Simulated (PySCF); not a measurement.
# Timings for C5H9ClSi: KT2 and PBE0

C5H9ClSi (SMILES ClC[SiH]1CC=CC1) has 16 atoms, and is taken here as neutral and with spin multiplicity 1. An NMR calculation at the PBE0/pcSseg-1 level (178 basis functions) took 18 s in PySCF, on 1 thread of an Intel Xeon 6975P-C (Granite Rapids). Every run below took under a minute.

Neighbour distances include: C–Cl 1.78 Å, Si–C 1.91 Å, C–C 1.32 to 1.50 Å, Si–H 1.47 Å. NMR calculations, computed with PySCF 2.14.0 (with in-house routines). Settings: density fitting.

| Method | Basis | Mean C shielding (ppm) | Mean H shielding (ppm) | HOMO–LUMO gap (eV) | Wall time | Hardware | Notes |
| --- | --- | --- | --- | --- | --- | --- | --- |
| KT2 | cc-pVDZ (151 functions) | 134.4 | 28.29 | 5.48 | 30 s | 1 thread, AMD EPYC 7B13 (Zen 3) |  |
| PBE0 | pcSseg-1 (178 functions) | 117.6 | 28.43 | 7.67 | 18 s | 1 thread, Intel Xeon 6975P-C (Granite Rapids) | also field gradients |

No ratio is drawn from the two times, since the runs differ in hardware and settings.

Each time is the wall time of a single run on a host shared with other jobs, which makes it rough. Results belong to these settings; their convergence is not shown here.
